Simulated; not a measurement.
# Timings for CH8AlBOSi: HF and r²SCAN

CH8AlBOSi (SMILES B[CH2][AlH][O][SiH3]) has 13 atoms, and is taken here as neutral and with spin multiplicity 1. A run at the r²SCAN-D4/def2-SVP level (118 basis functions) finished in 2.6 s, on 2 threads of an Intel Xeon at 2.7 GHz. Every run below took under ten seconds.

Neighbour distances include: Si–O 1.64 Å, Al–O 1.67 Å, Al–C 2.01 Å, B–C 1.53 Å. Single points, computed with an electronic-structure code. Each one ran with 2 threads of an Intel Xeon at 2.7 GHz.

| Method | Basis | Energy (hartree) | Wall time | Notes |
| --- | --- | --- | --- | --- |
| r²SCAN-D4 | def2-SVP (118 functions) | −674.56813 | 2.6 s | no search from other starts |
| HF | STO-3G (41 functions) | −664.95878 | 0.37 s |  |

No ratio is drawn from the two times, since the runs differ in settings.

The r²SCAN-D4/def2-SVP run was launched with `dft run input.yaml --threads 2 --pin off --max-ram 4350MiB --events-out events.jsonl --progress --plain --runs-dir runs`.

Times are wall-clock times, each measured once on a host shared with other jobs, which makes it rough. The program was a development build of December 2026, and later builds may differ in speed. Unless noted, its times include a search for a lower state from other starts. Results belong to these settings; their convergence is not shown here.
